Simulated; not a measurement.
# Timings for WSi2: PBE, PBE0 and more

WSi2 has 3 atoms, and is taken here with a charge of −1 and with spin multiplicity 2. A run at the PBE0-D4/def2-TZVPD level (129 basis functions) needed 11 s, on 4 threads of an Arm Neoverse V1.

Neighbour distances: W–Si 2.24 Å, Si–Si 2.50 Å. Single points, run with an electronic-structure code. Settings: def2-TZVPD (129 functions); unrestricted; core potential. Each one ran with 4 threads of an Arm Neoverse V1.

| Method | Energy (hartree) | Wall time | Notes |
| --- | --- | --- | --- |
| PBE-D4 | −645.79342 | 2.5 s | no search from other starts; started from an earlier run |
| r²SCAN-D4 | −646.00457 | 15 s | no search from other starts; started from an earlier run |
| PBE0-D4 | −645.76839 | 11 s |  |

No ratio to PBE-D4 is drawn for r²SCAN-D4 or PBE0-D4, because of different settings or a start from an earlier run. The highest filled level lies above zero in at least one run, where the extra charge is then held only by the finite basis.

The PBE0-D4 run was launched with `dft run in.yaml --threads 4 --pin off --events-out ev --progress --plain --max-ram 3916MiB`.

Each time is the wall time of a single run on a shared host, where other jobs can slow it. The times of the program are those of a development build of December 2026. Unless noted, its times include a search for a lower state from other starts. The results hold for the settings shown, and need not be converged.
